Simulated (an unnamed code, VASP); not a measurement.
# Timings for TaCo19: r²SCAN

The system is a slab of composition TaCo19. A relaxation of the atoms at the r²SCAN+rVV10 level (20 atoms, 12×12×1 k mesh) needed 14 min in the unnamed code, on 4 threads of an Intel Xeon 6975P-C (Granite Rapids).

Starting cell: 20 atoms, edges of 4.937, 4.937 and 19.967 Å, angles of 90°, 90° and 120°. Relaxation of the atoms, run with the unnamed code. Further output: populations and fields on a grid. Settings: plane waves to 500 eV with PAW (an earlier set); a 12×12×1 k mesh; spin-polarised. r²SCAN+rVV10 took 14 min on 4 threads of an Intel Xeon 6975P-C (Granite Rapids). Result: no gap, net moment 31.98 μB.

Another structure of this composition: 20 atoms, edges of 4.857, 4.857 and 19.838 Å, angles of 90°, 90° and 120°. Single point with forces, stress and populations, run with VASP 6.6.1. Settings: plane waves to 520 eV with PAW (Co, Ta_pv); a 9×9×1 k mesh; spin-polarised; LDA. Result: no gap, largest force 0.057 eV/Å, net moment 25.92 μB.

The r²SCAN+rVV10 run was launched with `dft run input.yaml --threads 4 --pin off --max-ram 12288MiB --backend cpu --events-out ev --progress --plain --runs-dir out`.

Times are wall-clock times, each measured once on a host shared with other jobs, which makes it rough. The unnamed code was a development build of December 2026, and later builds may differ in speed. With spin, its times can include a search for a lower state. Some runs may not have reached the lowest state. The results hold for the settings shown, and need not be converged.
